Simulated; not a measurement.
# How long does CAM-B3LYP take for GePNH5Cl?

GePNH5Cl has 9 atoms, and is taken here with a charge of +1 and with spin multiplicity 2. A run at the CAM-B3LYP-D3(BJ)-ATM/pcseg-2 level (211 basis functions) took 41 s, on 4 threads of an Arm Neoverse V1.

Neighbour distances include: Ge–Cl 2.18 Å, Ge–P 2.31 Å, Ge–N 1.82 Å, Ge–H 1.53 Å. Single point, computed with an electronic-structure code. Settings: def2-TZVP (183 functions); unrestricted; density fitting. wPBEh took 39 s on 4 threads of an Arm Neoverse V1. Result: energy −2935.50559 hartree.

Another geometry was used too. Neighbour distances include: Ge–Cl 1.87 Å, Ge–P 2.43 Å, Ge–N 1.82 Å, Ge–H 1.68 Å. The geometry need not be a minimum. Single point with forces, computed with an electronic-structure code. Settings: pcseg-2 (211 functions); unrestricted. CAM-B3LYP-D3(BJ)-ATM took 41 s on 4 threads of an Arm Neoverse V1. Result: energy −2936.21866 hartree.

The CAM-B3LYP-D3(BJ)-ATM/pcseg-2 run was launched with `dft run in.yaml --threads 4 --pin off --events-out ev --progress --plain --max-ram 10444MiB`.

Times are wall-clock times, each measured once on a host shared with other jobs, which makes it rough. The times of the program are those of a development build of December 2026. Unless noted, its times include a search for a lower state from other starts. Results belong to these settings; their convergence is not shown here.
